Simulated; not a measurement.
# What PBE0 and PBE0-DH cost for C2H5BrOSi

C2H5BrOSi has 10 atoms, and is taken here with a charge of −1 and with spin multiplicity 2. A run at the PBE0-DH/cc-pVTZ level (237 basis functions) finished in 24 s, on 4 threads of an Intel Xeon 6975P-C (Granite Rapids). Every run below took under a minute.

Neighbour distances include: Si–Br 2.24 Å, Si–O 1.69 Å, C–O 1.37 Å, C–C 1.34 Å. Single point, computed with an electronic-structure code. Settings: def2-TZVPD (259 functions); unrestricted; no search from other starts. PBE0 took 24 s on 2 threads of an Intel Xeon at 2.7 GHz. Result: energy −3017.59307 hartree.

Another geometry was used too. Neighbour distances include: Si–Br 2.22 Å, Si–O 1.64 Å, C–O 1.36 Å, C–C 1.32 Å. Single point, computed with an electronic-structure code. Settings: cc-pVTZ (237 functions); unrestricted. PBE0-DH (17 frozen orbitals) took 24 s on 4 threads of an Intel Xeon 6975P-C (Granite Rapids). Result: energy −3017.49241 hartree.

The PBE0-DH/cc-pVTZ run was launched with `dft run in.yaml --threads 4 --pin off --events-out ev --progress --plain --max-ram 10444MiB`.

Times are wall-clock times, each measured once on a host shared with other jobs, which makes it rough. The program was a development build of December 2026, and later builds may differ in speed. Unless noted, its times include a search for a lower state from other starts. Results belong to these settings; their convergence is not shown here.
